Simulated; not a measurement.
# What LDA and CCSD(T) cost for C10H20

C10H20 (SMILES CCCCC1CCCCC1) has 30 atoms, and is taken here as neutral and with spin multiplicity 1. A run at the CCSD(T)/def2-TZVPP level (590 basis functions) finished in 3.2 min, on one NVIDIA H100 GPU and 4 threads of an AMD EPYC 7R13 (Zen 3). Every run below took under five minutes.

Neighbour distances: C–C 1.52 to 1.53 Å, C–H 1.09 to 1.10 Å. Single points, computed with an electronic-structure code. Each one ran with one NVIDIA H100 GPU and 4 threads of an AMD EPYC 7R13 (Zen 3).

| Method | Basis | Energy (hartree) | Correlation energy (hartree) | HOMO–LUMO gap (eV) | Dipole (D) | Wall time | Notes |
| --- | --- | --- | --- | --- | --- | --- | --- |
| LDA | def2-TZVPP (590 functions) | −389.54063 | – | 6.92 | – | 2.4 s |  |
| revPBE-D4 | def2-TZVPP (590 functions) | −393.22018 | – | 7.09 | – | 3.8 s |  |
| B97M-V | def2-TZVPP (590 functions) | −393.28914 | – | 7.54 | – | 8.5 s |  |
| r²SCAN-D4 | def2-TZVPP (590 functions) | −393.02603 | – | 7.94 | 0.07 | 5.5 s | also forces |
| CAM-B3LYP-D4 | def2-TZVPP (590 functions) | −393.05582 | – | 11.30 | – | 3.1 s |  |
| HSE06-D4 | def2-TZVPP (590 functions) | −392.77883 | – | 8.36 | – | 4.9 s |  |
| PBE0-D4 | def2-TZVPP (590 functions) | −392.80610 | – | 9.13 | – | 4.7 s |  |
| B2PLYP | def2-TZVPP (590 functions) | −392.88192 | – | – | – | 3.5 s | 10 frozen orbitals |
| MP2 | def2-QZVPP (1170 functions) | −392.34827 | −1.85160 | – | – | 23 s | 10 frozen orbitals |
| RPA@PBE | def2-TZVPP (590 functions) | −393.30475 | −2.91831 | – | – | 4.6 s | 10 frozen orbitals |
| CCSD(T) | def2-TZVPP (590 functions) | −392.39899 | −1.92023 | – | – | 3.2 min | 10 frozen orbitals |

No ratio to LDA/def2-TZVPP is drawn for the higher levels, because of different settings or a GPU on a shared host.

The CCSD(T)/def2-TZVPP run was launched with `dft run in.yaml --threads 4 --pin off --events-out ev --progress --plain --max-ram 46080MiB --backend cuda --devices 0, --max-vram 37GiB`.

Times are wall-clock times, each measured once on a host shared with other jobs, which makes it rough. Other jobs may have used the GPU too. The program was a development build of December 2026, and later builds may differ in speed. Unless noted, its times include a search for a lower state from other starts. Results belong to these settings; their convergence is not shown here.
